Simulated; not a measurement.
# Si2H3 at 10 levels of theory: results, times and hardware

Si2H3 has 5 atoms, and is taken here with a charge of −1 and with spin multiplicity 3, which need not be its ground state. A run at the CCSD(T)/def2-TZVPPD level (147 basis functions) needed 10 s, on 4 threads of an AMD EPYC 7B13 (Zen 3), building on an earlier run.

Neighbour distances: Si–Si 2.34 Å, Si–H 1.52 to 1.53 Å. Single points, computed with an electronic-structure code. Settings: unrestricted; no search from other starts. Hardware for each run: 4 threads of an AMD EPYC 7B13 (Zen 3).

| Method | Basis | Energy (hartree) | Correlation energy (hartree) | Wall time | Notes |
| --- | --- | --- | --- | --- | --- |
| BLYP-D4 | def2-TZVPD (113 functions) | −580.74905 | – | 0.85 s | started from an earlier run |
| PBE-D4 | def2-TZVPD (113 functions) | −580.45220 | – | 0.80 s | started from an earlier run |
| r²SCAN-D4 | def2-TZVPD (113 functions) | −580.69519 | – | 1.7 s | started from an earlier run |
| HF | STO-3G (21 functions) | −572.64830 | – | 0.10 s |  |
| B3LYP-D4 | def2-TZVPD (113 functions) | −580.79954 | – | 1.0 s | started from an earlier run |
| r²SCANh-D4 | def2-TZVPD (113 functions) | −580.69148 | – | 1.8 s | started from an earlier run |
| ωB97M-V | def2-TZVPD (113 functions) | −580.68447 | – | 2.7 s | started from an earlier run |
| MP2 | def2-TZVPD (113 functions) | −579.77682 | −0.21702 | 0.65 s | 10 frozen orbitals; started from an earlier run |
| RPA@PBE | def2-TZVPD (113 functions) | −579.98473 | −0.45776 | 0.95 s | 10 frozen orbitals; started from an earlier run |
| CCSD(T) | def2-TZVPPD (147 functions) | −579.84379 | −0.28346 | 10 s | 10 frozen orbitals; started from an earlier run |

No ratio to PBE-D4/def2-TZVPD is drawn for the higher levels, because of different settings or a start from an earlier run. The highest filled level lies above zero in at least one run, where the extra charge is then held only by the finite basis.

The CCSD(T)/def2-TZVPPD run was launched with `dft run in.yaml --threads 4 --pin off --events-out ev --progress --plain --max-ram 3916MiB`.

Each time is the wall time of a single run on a host shared with other jobs, which makes it rough. The times of the program are those of a development build of December 2026. Results belong to these settings; their convergence is not shown here.
